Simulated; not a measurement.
# Timings for Al2O3: PBE, r²SCAN and more

The system is a crystal of composition Al2O3. A relaxation of cell and atoms at the r²SCAN level (20 atoms, 4×6×6 k mesh) took 52 s, on 8 threads of an AMD EPYC 7R43 (Zen 3).

Starting cell: 20 atoms, space group Pbcn, edges of 7.090, 4.847 and 4.985 Å, angles of 90°, 8.57 Å³ per atom. Relaxations of cell and atoms, run with an electronic-structure code. Settings: a 4×6×6 k mesh; no spin polarisation.

| Method | Basis | Relaxed volume (Å³/atom) | Gap (eV) | Wall time | Hardware | Notes |
| --- | --- | --- | --- | --- | --- | --- |
| PBE-D3(BJ) | PAW (an earlier set), 420 eV | 8.40 | 5.54 | 50 s | 8 threads, Arm Neoverse V1 |  |
| PBEsol | PAW (an earlier set), 420 eV | 8.37 | 5.50 | 46 s | 8 threads, Arm Neoverse V1 |  |
| r²SCAN | PAW (an earlier set), 500 eV | 8.31 | 6.57 | 52 s | 8 threads, AMD EPYC 7R43 (Zen 3) | also fields on a grid |

No ratio to PBE-D3(BJ) is drawn for r²SCAN, since the runs differ in hardware and settings.

The r²SCAN run was launched with `dft run input.yaml --threads 8 --pin off --max-ram 22528MiB --backend cpu --events-out ev --progress --plain --runs-dir out`.

Times are wall-clock times, each measured once on a host shared with other jobs, which makes it rough. The times of the program are those of a development build of December 2026. Gaps are read on the k mesh, which can miss the band edges. The results hold for the settings shown, and need not be converged.
